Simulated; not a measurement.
# The cost of calculations on C2H4BF2

C2H4BF2 (SMILES C[CH+]B(F)F) has 9 atoms, and is taken here with a charge of +1 and with spin multiplicity 1. A run at the r²SCAN-D4/def2-SVP level (90 basis functions) needed 5.4 s, on 1 thread of an AMD EPYC (Zen 3).

Neighbour distances: B–F 1.29 to 1.30 Å, C–C 1.39 Å, B–C 1.62 Å, C–H 1.09 to 1.12 Å. Single points, computed with an electronic-structure code. Each run used 1 thread of an AMD EPYC (Zen 3).

| Method | Basis | Energy (hartree) | Wall time | Notes |
| --- | --- | --- | --- | --- |
| r²SCAN-D4 | def2-SVP (90 functions) | −302.52305 | 5.4 s | no search from other starts |
| HF | STO-3G (29 functions) | −297.41408 | 0.72 s |  |

No ratio is drawn from the two times, since the runs differ in settings.

The r²SCAN-D4/def2-SVP run was launched with `dft run input.yaml --threads 1 --pin off --max-ram 2610MiB --events-out events.jsonl --progress --plain --runs-dir runs`.

Times are wall-clock times, each measured once on a shared host, where other jobs can slow it. The times of the program are those of a development build of December 2026. Unless noted, its times include a search for a lower state from other starts. Results belong to these settings; their convergence is not shown here.
